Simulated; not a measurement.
Mg2Cl2F2 at 4 levels of theory: results, times and hardware

Mg2Cl2F2 has 6 atoms, and is taken here with a charge of +1 and with spin multiplicity 2. A run at the CCSD(T)/def2-SVP level (100 basis functions) needed 65 s, on 4 threads of an Arm Neoverse N1, building on an earlier run. Every run below took under five minutes.

Neighbour distances: Mg–Cl 2.20 Å, Mg–Mg 2.90 Å, Mg–F 1.91 Å. Single points, run with an electronic-structure code. Settings: unrestricted; no search from other starts; started from an earlier run. Each one ran with 4 threads of an Arm Neoverse N1.

Method     Basis                      Energy (hartree)  Correlation energy (hartree)  Wall time  Notes
PBE-D4     def2-TZVP (200 functions)  −1519.55363       –                             16 s
r²SCAN-D4  def2-TZVP (200 functions)  −1520.17612       –                             37 s
PBE0-D4    def2-TZVP (200 functions)  −1519.64648       –                             26 s
CCSD(T)    def2-SVP (100 functions)   −1517.25268       −0.72740                      65 s       14 frozen orbitals

No ratio to PBE-D4/def2-TZVP is drawn for r²SCAN-D4/def2-TZVP, PBE0-D4/def2-TZVP or CCSD(T)/def2-SVP, because of different settings or a start from an earlier run.

The CCSD(T)/def2-SVP run was launched with:
    dft run in.yaml --threads 4 --pin off --events-out ev --progress --plain --max-ram 3916MiB

Each time is the wall time of a single run on a host shared with other jobs, which makes it rough. The times of the program are those of a development build of December 2026. The results hold for the settings shown, and need not be converged.
